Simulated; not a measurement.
# How long does MP2 take for C10H19N2Sc?

C10H19N2Sc has 32 atoms, and is taken here with a charge of +1 and with spin multiplicity 2. A run at the MP2/pcseg-2 level (682 basis functions) took 29 s, on one NVIDIA H100 GPU and 11 threads of an AMD EPYC 7R13 (Zen 3). Every run below took under a minute.

Neighbour distances include: Sc–N 2.00 to 2.01 Å, Sc–C 2.46 to 3.01 Å, C–N 1.43 to 1.44 Å, C–C 1.41 to 1.49 Å. Single points, computed with an electronic-structure code. Settings: unrestricted. Hardware for each run: one NVIDIA H100 GPU and 11 threads of an AMD EPYC 7R13 (Zen 3).

| Method | Basis | Energy (hartree) | Correlation energy (hartree) | Wall time | Notes |
| --- | --- | --- | --- | --- | --- |
| HF | ANO-RCC-VTZP (685 functions) | −1262.20868 | – | 28 s | density fitting |
| LC-ωPBE | cc-pVDZ (306 functions) | −1262.06232 | – | 9.1 s |  |
| MP2 | pcseg-2 (682 functions) | −1260.78724 | −2.39125 | 29 s | 17 frozen orbitals; also forces |

No ratio to HF/ANO-RCC-VTZP is drawn for LC-ωPBE/cc-pVDZ or MP2/pcseg-2, since the runs differ in settings.

The MP2/pcseg-2 run was launched with `dft run in.yaml --threads 11 --pin off --events-out ev --progress --plain --max-ram 110592MiB --backend cuda --devices 0, --max-vram 75GiB`.

Times are wall-clock times, each measured once on a host shared with other jobs, which makes it rough. The program was a development build of December 2026, and later builds may differ in speed. Unless noted, its times include a search for a lower state from other starts. Results belong to these settings; their convergence is not shown here.
